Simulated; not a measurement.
# What HF and r²SCAN cost for NaGaSi3H6

NaGaSi3H6 has 11 atoms, and is taken here as neutral and with spin multiplicity 1. A run at the r²SCAN-D4/def2-SVP level (131 basis functions) finished in 11 s, on 2 threads of an AMD EPYC (Zen 3). Every run below took under a minute.

Neighbour distances include: Ga–Si 2.59 Å, Si–Si 2.31 to 2.32 Å, Na–Si 2.75 Å, Si–H 1.49 to 1.50 Å. Single points, run with an electronic-structure code. Hardware for each run: 2 threads of an AMD EPYC (Zen 3).

| Method | Basis | Energy (hartree) | Wall time | Notes |
| --- | --- | --- | --- | --- |
| r²SCAN-D4 | def2-SVP (131 functions) | −2958.40099 | 11 s | no search from other starts |
| HF | STO-3G (60 functions) | −2920.69204 | 11 s |  |

No cost ratio is given, since the runs differ in settings.

The r²SCAN-D4/def2-SVP run was launched with `dft run input.yaml --threads 2 --pin off --max-ram 4350MiB --events-out events.jsonl --progress --plain --runs-dir runs`.

Times are wall-clock times, each measured once on a shared host, where other jobs can slow it. The program was a development build of December 2026, and later builds may differ in speed. Unless noted, its times include a search for a lower state from other starts. Results belong to these settings; their convergence is not shown here.
